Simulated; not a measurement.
# The cost of calculations on Al12N12H30

Al12N12H30 has 54 atoms, and is taken here as neutral and with spin multiplicity 3, which need not be its ground state. A run at the PBE0-D4/def2-SVP level (534 basis functions) took 26 s, on one NVIDIA H100 GPU and 2 threads of an AMD EPYC 7R13 (Zen 3). Every run below took under a minute.

Neighbour distances: Al–Al 2.97 Å, Al–N 1.88 to 2.00 Å, Al–H 1.60 to 1.61 Å, N–H 1.03 to 1.04 Å. Single points, computed with an electronic-structure code. Settings: def2-SVP (534 functions); unrestricted; no search from other starts; density fitting. Each run used one NVIDIA H100 GPU and 2 threads of an AMD EPYC 7R13 (Zen 3).

| Method | Energy (hartree) | Wall time | Notes |
| --- | --- | --- | --- |
| PBE-D4 | −3581.47456 | 33 s | started from an earlier run |
| PBE0-D4 | −3581.81485 | 26 s |  |

No ratio is drawn from the two times, since the runs differ in settings.

The PBE0-D4 run was launched with `dft run in.yaml --threads 2 --pin off --events-out ev --progress --plain --max-ram 32768MiB --backend cuda --devices 0, --max-vram 18GiB`.

Each time is the wall time of a single run on a shared host, where other jobs can slow it. Other jobs may have used the GPU too. The times of the program are those of a development build of December 2026. The results hold for the settings shown, and need not be converged.
